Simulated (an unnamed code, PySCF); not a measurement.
# How long does CCSD(T) take for CH5NOSi?

CH5NOSi (SMILES NC(=O)[SiH3]) has 9 atoms, and is taken here as neutral and with spin multiplicity 1. A run at the CCSD(T)/def2-TZVPP level (205 basis functions) took 77 s in the unnamed code, on 2 threads of an Arm Neoverse V1. Every run below took under five minutes.

Neighbour distances include: Si–C 1.92 Å, C–O 1.22 Å, C–N 1.35 Å, Si–H 1.48 to 1.49 Å. Single points, run with the unnamed code. Each one ran with 2 threads of an Arm Neoverse V1.

| Method | Basis | Energy (hartree) | Correlation energy (hartree) | HOMO–LUMO gap (eV) | Dipole (D) | Wall time | Notes |
| --- | --- | --- | --- | --- | --- | --- | --- |
| LDA | def2-TZVPP (205 functions) | −458.14319 | – | 4.27 | – | 1.4 s |  |
| revPBE-D4 | def2-TZVPP (205 functions) | −460.57540 | – | 4.35 | – | 2.3 s |  |
| B97M-V | def2-TZVPP (205 functions) | −460.55748 | – | 4.94 | – | 9.5 s |  |
| r²SCAN-D4 | def2-TZVPP (205 functions) | −460.54954 | – | 4.79 | 3.51 | 4.9 s | also forces |
| HSE06-D4 | def2-TZVPP (205 functions) | −460.33972 | – | 6.02 | – | 3.3 s |  |
| LC-ωPBE | def2-TZVPP (205 functions) | −460.46816 | – | 11.86 | – | 2.8 s |  |
| PBE0-D4 | def2-TZVPP (205 functions) | −460.35516 | – | 6.81 | – | 3.1 s |  |
| B2PLYP | def2-TZVPP (205 functions) | −460.41792 | – | – | – | 5.5 s | 8 frozen orbitals |
| MP2 | def2-QZVPP (391 functions) | −459.90462 | −0.77831 | – | – | 21 s | 8 frozen orbitals |
| RPA@PBE | def2-TZVPP (205 functions) | −460.24355 | −1.19053 | – | – | 7.5 s | 8 frozen orbitals |
| CCSD(T) | def2-TZVPP (205 functions) | −459.89488 | −0.78558 | – | – | 77 s | 8 frozen orbitals |

At the same numerical settings on the same kind of machine, B2PLYP/def2-TZVPP took about 4.1 times as long as LDA/def2-TZVPP, RPA@PBE/def2-TZVPP about 5.6 times and CCSD(T)/def2-TZVPP about 57 times. No ratio to LDA/def2-TZVPP is drawn for r²SCAN-D4/def2-TZVPP or MP2/def2-QZVPP, since the runs differ in settings.

Another geometry was used too. Neighbour distances include: Si–C 1.93 Å, C–O 1.22 Å, C–N 1.36 Å, Si–H 1.49 to 1.50 Å. NMR calculations, computed with PySCF 2.14.0 (with in-house routines). Settings: density fitting. Hardware for each run: 1 thread of an Arm Neoverse V1.

| Method | Basis | Mean C shielding (ppm) | Mean H shielding (ppm) | HOMO–LUMO gap (eV) | Notes |
| --- | --- | --- | --- | --- | --- |
| KT2 | pcSseg-2 (221 functions) | 12.6 | 26.68 | 4.56 |  |
| PBE0 | pcSseg-1 (100 functions) | 7.6 | 26.87 | 6.93 | also field gradients |

The CCSD(T)/def2-TZVPP run was launched with `dft run in.yaml --threads 2 --pin off --events-out ev --progress --plain --max-ram 4352MiB`.

Times are wall-clock times, each measured once on a host shared with other jobs, which makes it rough. The unnamed code was a development build of December 2026, and later builds may differ in speed. Unless noted, its times include a search for a lower state from other starts. The results hold for the settings shown, and need not be converged.
